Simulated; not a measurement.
# Timings for InGa3P4: PBE, HSE06 and more

The system is a crystal of composition InGa3P4. A run at the HSE06 level (8 atoms, 4×2×2 k mesh) took 35 s, on one NVIDIA H100 GPU and 2 threads of an AMD EPYC 7R13 (Zen 3). Every run below took under five minutes.

Cell: 8 atoms, space group Amm2, edges of 3.933, 6.827 and 6.827 Å, angles of 70.5°, 90° and 90°, 21.59 Å³ per atom. Single points with forces, stress and bands on a path, run with an electronic-structure code. Settings: no spin polarisation.

| Method | Basis | k mesh | Gap (eV) | Pressure (GPa) | Largest force (eV/Å) | Wall time | Hardware | Notes |
| --- | --- | --- | --- | --- | --- | --- | --- | --- |
| PBE | PAW, 420 eV | 6×4×4 | 1.06 | 2.2 | 0.042 | 28 s | 2 threads, AMD EPYC 7R13 (Zen 3) |  |
| r²SCAN | PAW, 500 eV | 6×4×4 | 1.48 | 0.0 | 0.001 | 22 s | 2 threads, AMD EPYC 7R13 (Zen 3) | also fields on a grid |
| HSE06 | PAW, 420 eV | 4×2×2 | 1.94 | 0.4 | 0.062 | 35 s | 1 × NVIDIA H100 + 2 threads, AMD EPYC 7R13 (Zen 3) | also fields on a grid |
| PBE0 | PAW, 420 eV | 4×2×2 | 2.61 | 0.1 | 0.064 | 53 s | 1 × NVIDIA H100 + 2 threads, AMD EPYC 7R13 (Zen 3) |  |

No ratio to PBE is drawn for r²SCAN, HSE06 or PBE0, since the runs differ in hardware or settings.

Starting cell: 8 atoms, space group Amm2, edges of 3.972, 6.891 and 6.891 Å, angles of 70.5°, 90° and 90°, 22.23 Å³ per atom. Relaxation of cell and atoms, run with an electronic-structure code. Settings: plane waves to 500 eV with PAW; a 6×4×4 k mesh; no spin polarisation. r²SCAN took 69 s on 2 threads of an AMD EPYC 7R13 (Zen 3). Result: relaxed volume 21.59 Å³/atom, gap 1.48 eV.

The r²SCAN (relaxation) run was launched with `dft run input.yaml --threads 2 --pin off --max-ram 29491MiB --backend cpu --events-out ev --progress --plain --runs-dir out`.

Times are wall-clock times, each measured once on a shared host, where other jobs can slow it. Other jobs may have used the GPU too. The program was a development build of December 2026, and later builds may differ in speed. Gaps are read on the k mesh, which can miss the band edges. Results belong to these settings; their convergence is not shown here.
